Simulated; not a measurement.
# Timings for C3H3F3: HF and r²SCAN

C3H3F3 (SMILES C#CC(F)F.F) has 9 atoms, and is taken here as neutral and with spin multiplicity 1. A run at the r²SCAN-D4/def2-SVP level (99 basis functions) took 3.3 s, on 2 threads of an Intel Xeon at 2.5 GHz (Skylake/Cascade Lake). Every run below took under ten seconds.

Neighbour distances: C–F 1.35 to 1.37 Å, C–C 1.20 to 1.45 Å, F–H 0.93 Å, C–H 1.05 to 1.10 Å. No bond of normal length joins C3H2F2 and HF, which come within 1.99 Å. Single points, run with an electronic-structure code. Each one ran with 2 threads of an Intel Xeon at 2.5 GHz (Skylake/Cascade Lake).

| Method | Basis | Energy (hartree) | Wall time | Notes |
| --- | --- | --- | --- | --- |
| r²SCAN-D4 | def2-SVP (99 functions) | −415.03638 | 3.3 s | no search from other starts |
| HF | STO-3G (33 functions) | −407.91859 | 0.80 s |  |

No cost ratio is given, since the runs differ in settings.

The r²SCAN-D4/def2-SVP run was launched with `dft run input.yaml --threads 2 --pin off --max-ram 4350MiB --events-out events.jsonl --progress --plain --runs-dir runs`.

Each time is the wall time of a single run on a host shared with other jobs, which makes it rough. The program was a development build of December 2026, and later builds may differ in speed. Unless noted, its times include a search for a lower state from other starts. The results hold for the settings shown, and need not be converged.
